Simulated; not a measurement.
# The cost of calculations on Si2P

Si2P has 3 atoms, and is taken here with a charge of +1 and with spin multiplicity 3, which need not be its ground state. A run at the CCSDT(Q)/cc-pVTZ level (102 basis functions) finished in 76 s, on one NVIDIA H100 GPU and 2 threads of an AMD EPYC 7R13 (Zen 3). Every run below took under ten minutes.

Neighbour distances: Si–P 2.10 Å. Single points, run with an electronic-structure code.

| Method | Basis | Energy (hartree) | Correlation energy (hartree) | Wall time | Hardware | Notes |
| --- | --- | --- | --- | --- | --- | --- |
| PBE | cc-pVTZ (102 functions) | −919.50271 | – | 29 s | 1 × NVIDIA H100 + 2 threads, AMD EPYC 7R13 (Zen 3) | unrestricted |
| r²SCAN | cc-pVTZ (102 functions) | −919.86322 | – | 28 s | 1 × NVIDIA H100 + 2 threads, AMD EPYC 7R13 (Zen 3) | unrestricted; also forces |
| HF | cc-pVTZ (102 functions) | −918.25589 | – | 35 s | 1 thread, AMD EPYC 7R13 (Zen 3) | unrestricted |
| B3LYP | cc-pVTZ (102 functions) | −919.99865 | – | 15 s | 1 × NVIDIA H100 + 2 threads, AMD EPYC 7R13 (Zen 3) | unrestricted |
| PBE0 | cc-pVDZ (54 functions) | −919.53958 | – | 6.0 s | 1 thread, AMD EPYC 9R45 (Zen 5) | unrestricted; also forces |
| r²SCANh | cc-pVTZ (102 functions) | −919.85628 | – | 22 s | 1 × NVIDIA H100 + 2 threads, AMD EPYC 7R13 (Zen 3) | unrestricted |
| B2PLYP | cc-pVTZ (102 functions) | −919.58316 | – | 14 s | 1 × NVIDIA H100 + 2 threads, AMD EPYC 7R13 (Zen 3) | 15 frozen orbitals; unrestricted |
| RPA@PBE | cc-pVTZ (102 functions) | −918.75368 | −0.56130 | 22 s | 1 × NVIDIA H100 + 2 threads, AMD EPYC 7R13 (Zen 3) | 15 frozen orbitals; unrestricted |
| SC-NEVPT2(4,4) | cc-pVDZ (54 functions) | −918.43398 | – | 12 s | 1 thread, AMD EPYC 9R45 (Zen 5) | frozen core; restricted open-shell; also forces |
| CCSD(T) | def2-TZVPP (126 functions) | −918.57319 | −0.33107 | 31 s | 1 × NVIDIA H100 + 2 threads, AMD EPYC 7R13 (Zen 3) | 15 frozen orbitals; unrestricted |
| CCSD(T) | def2-QZVPP (210 functions) | −918.61780 | −0.34970 | 8.9 min | 4 threads, Arm Neoverse V1 | 15 frozen orbitals; unrestricted |
| CCSDT(Q) | cc-pVTZ (102 functions) | −918.59133 | −0.33541 | 76 s | 1 × NVIDIA H100 + 2 threads, AMD EPYC 7R13 (Zen 3) | 15 frozen orbitals; unrestricted |

No ratio to PBE/cc-pVTZ is drawn for the higher levels, because of different hardware or settings or searches for a lower state. A busy host probably lengthened several of these runs.

Another geometry was used too. Neighbour distances: Si–P 2.16 Å. Single points, run with an electronic-structure code. Settings: cc-pVDZ (54 functions). Each run used 1 thread of an Arm Neoverse V2.

| Method | Energy (hartree) | Correlation energy (hartree) | Wall time | Notes |
| --- | --- | --- | --- | --- |
| PBE | −919.47864 | – | 9.0 s | unrestricted |
| MP2 | −918.44829 | −0.22667 | 1.8 s | 15 frozen orbitals; restricted open-shell; no search from other starts; also forces |

No ratio is drawn from the two times, since the runs differ in settings.

The CCSDT(Q)/cc-pVTZ run was launched with `dft run in.yaml --threads 2 --pin off --events-out ev --progress --plain --max-ram 24576MiB --backend cuda --devices 0, --max-vram 18GiB`.

Times are wall-clock times, each measured once on a host shared with other jobs, which makes it rough. Other jobs may have used the GPU too. The program was a development build of December 2026, and later builds may differ in speed. Unless noted, its times include a search for a lower state from other starts. Results belong to these settings; their convergence is not shown here.
